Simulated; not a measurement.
What LDA and CCSD(T) cost for C3H7AlO

C3H7AlO (SMILES C[C]([AlH2])=CO) has 12 atoms, and is taken here as neutral and with spin multiplicity 1. A run at the CCSD(T)/def2-TZVPP level (264 basis functions) needed 2.4 min, on 4 threads of an Arm Neoverse V1. Every run below took under five minutes.

Neighbour distances include: Al–C 1.92 Å, C–O 1.35 Å, C–C 1.35 to 1.51 Å, Al–H 1.59 Å. Single points, run with an electronic-structure code. Each run used 4 threads of an Arm Neoverse V1.

Method        Basis                       Energy (hartree)  Correlation energy (hartree)  HOMO–LUMO gap (eV)  Dipole (D)  Wall time  Notes
LDA           def2-TZVPP (264 functions)  −433.52606        –                             3.68                –           1.4 s
revPBE-D4     def2-TZVPP (264 functions)  −436.15051        –                             3.78                –           2.1 s
B97M-V        def2-TZVPP (264 functions)  −436.16561        –                             4.10                –           9.5 s
r²SCAN-D4     def2-TZVPP (264 functions)  −436.09954        –                             4.19                1.86        5.0 s      also forces
CAM-B3LYP-D4  def2-TZVPP (264 functions)  −436.15526        –                             7.77                –           3.4 s
HSE06-D4      def2-TZVPP (264 functions)  −435.88287        –                             4.82                –           3.2 s
PBE0-D4       def2-TZVPP (264 functions)  −435.90007        –                             5.58                –           3.0 s
B2PLYP        def2-TZVPP (264 functions)  −435.95850        –                             –                   –           5.5 s      9 frozen orbitals
MP2           def2-QZVPP (508 functions)  −435.40430        −0.87614                      –                   –           24 s       9 frozen orbitals
RPA@PBE       def2-TZVPP (264 functions)  −435.81721        −1.36292                      –                   –           6.0 s      9 frozen orbitals
CCSD(T)       def2-TZVPP (264 functions)  −435.40754        −0.89540                      –                   –           2.4 min    9 frozen orbitals

On like hardware and at like settings, B2PLYP/def2-TZVPP took about 4.1 times as long as LDA/def2-TZVPP, RPA@PBE/def2-TZVPP about 4.5 times and CCSD(T)/def2-TZVPP about 110 times. No ratio to LDA/def2-TZVPP is drawn for r²SCAN-D4/def2-TZVPP or MP2/def2-QZVPP, since the runs differ in settings.

The CCSD(T)/def2-TZVPP run was launched with:
    dft run in.yaml --threads 4 --pin off --events-out ev --progress --plain --max-ram 10444MiB

Times are wall-clock times, each measured once on a shared host, where other jobs can slow it. The times of the program are those of a development build of December 2026. Unless noted, its times include a search for a lower state from other starts. Results belong to these settings; their convergence is not shown here.
